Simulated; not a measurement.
# Timings for C2H3Sn: r²SCAN, CCSD(T) and more

C2H3Sn (SMILES [CH2][CH]=[Sn]) has 6 atoms, and is taken here as neutral and with spin multiplicity 2. A run at the CCSD(T)/def2-SVP level (69 basis functions) finished in 21 s, on 1 thread of an Arm Neoverse V1. Every run below took under a minute.

Neighbour distances: Sn–C 2.20 Å, C–C 1.35 Å, C–H 1.10 Å. Single points, run with an electronic-structure code. Settings: unrestricted; core potential. Hardware for each run: 1 thread of an Arm Neoverse V1.

| Method | Basis | Energy (hartree) | Correlation energy (hartree) | Dipole (D) | Wall time | Notes |
| --- | --- | --- | --- | --- | --- | --- |
| PBE0 | def2-TZVPD (157 functions) | −292.18672 | – | 0.41 | 37 s | also forces |
| MP2 | def2-TZVPP (154 functions) | −291.42288 | −0.60845 | – | 45 s | 6 frozen orbitals |
| CCSD(T) | def2-SVP (69 functions) | −291.10988 | −0.38873 | – | 21 s | 6 frozen orbitals |

No ratio to PBE0/def2-TZVPD is drawn for MP2/def2-TZVPP or CCSD(T)/def2-SVP, since the runs differ in settings.

Another geometry was used too. Neighbour distances: Sn–C 2.18 Å, C–C 1.34 Å, C–H 1.08 to 1.09 Å. Single point, computed with an electronic-structure code. Settings: def2-SVP (69 functions); unrestricted; no search from other starts; core potential. r²SCAN-D4 took 10 s on 1 thread of an Arm Neoverse V1. Result: energy −292.21281 hartree.

The CCSD(T)/def2-SVP run was launched with `dft run input.yaml --threads 1 --pin off --max-ram 2610MiB --events-out events.jsonl --progress --plain --runs-dir runs`.

Each time is the wall time of a single run on a shared host, where other jobs can slow it. The program was a development build of December 2026, and later builds may differ in speed. Unless noted, its times include a search for a lower state from other starts. Results belong to these settings; their convergence is not shown here.
